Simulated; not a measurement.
What r²SCAN and r²SCAN50 cost for CH8AlBSi

CH8AlBSi has 12 atoms, and is taken here as neutral and with spin multiplicity 3, which need not be its ground state. A run at the r²SCAN50/cc-pVDZ level (104 basis functions) needed 13 s, on 2 threads of an Arm Neoverse V2.

Neighbour distances include: Al–Si 2.60 Å, Si–C 1.85 Å, Al–C 2.03 Å, B–C 1.51 Å. Single point, computed with an electronic-structure code. Settings: cc-pVDZ (104 functions); unrestricted. r²SCAN50 took 13 s on 2 threads of an Arm Neoverse V2. Result: energy −599.34733 hartree.

Another geometry was used too. Neighbour distances include: Al–Si 2.61 Å, Si–C 1.86 Å, Al–C 2.03 Å, B–C 1.52 Å. Single point, computed with an electronic-structure code. Settings: def2-SVP (104 functions); unrestricted; no search from other starts. r²SCAN-D4 took 6.9 s on 2 threads of an Arm Neoverse V1. Result: energy −599.16249 hartree.

The r²SCAN50/cc-pVDZ run was launched with:
    dft run in.yaml --threads 2 --pin off --events-out ev --progress --plain --max-ram 4352MiB

Times are wall-clock times, each measured once on a shared host, where other jobs can slow it. The program was a development build of December 2026, and later builds may differ in speed. Unless noted, its times include a search for a lower state from other starts. The results hold for the settings shown, and need not be converged.
